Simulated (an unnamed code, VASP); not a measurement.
# Timings for Ag3Sn: PBE and r²SCAN

The system is a crystal of composition Ag3Sn. A run at the r²SCAN level (4 atoms, 8×8×8 k mesh) took 2.8 min in VASP, with 1 MPI rank on an Intel Xeon Platinum 8488C (Sapphire Rapids).

Starting cell: 4 atoms, space group Pm-3m, edges of 4.314 Å, angles of 90°, 20.07 Å³ per atom. Relaxation of cell and atoms, computed with the unnamed code. Settings: plane waves to 420 eV with PAW; a 12×12×12 k mesh; no spin polarisation; PBE. Result: relaxed volume 19.45 Å³/atom, no gap.

Another cell: 4 atoms, space group Pm-3m, edges of 4.305 Å, angles of 90°, 19.94 Å³ per atom. Single point, run with VASP 6.6.1. Settings: plane waves to 550 eV with PAW (Ag, Sn_d); an 8×8×8 k mesh; no spin polarisation. r²SCAN took 2.8 min with 1 MPI rank on an Intel Xeon Platinum 8488C (Sapphire Rapids). Result: no gap, pressure −4.2 GPa.

The time of r²SCAN includes a first step with PBE, which took 39 s.

Each step of the r²SCAN run was launched with `mpirun -np 1 vasp_std > vasp.out`.

Each time is the wall time of a single run on a shared host, where other jobs can slow it. The results hold for the settings shown, and need not be converged.
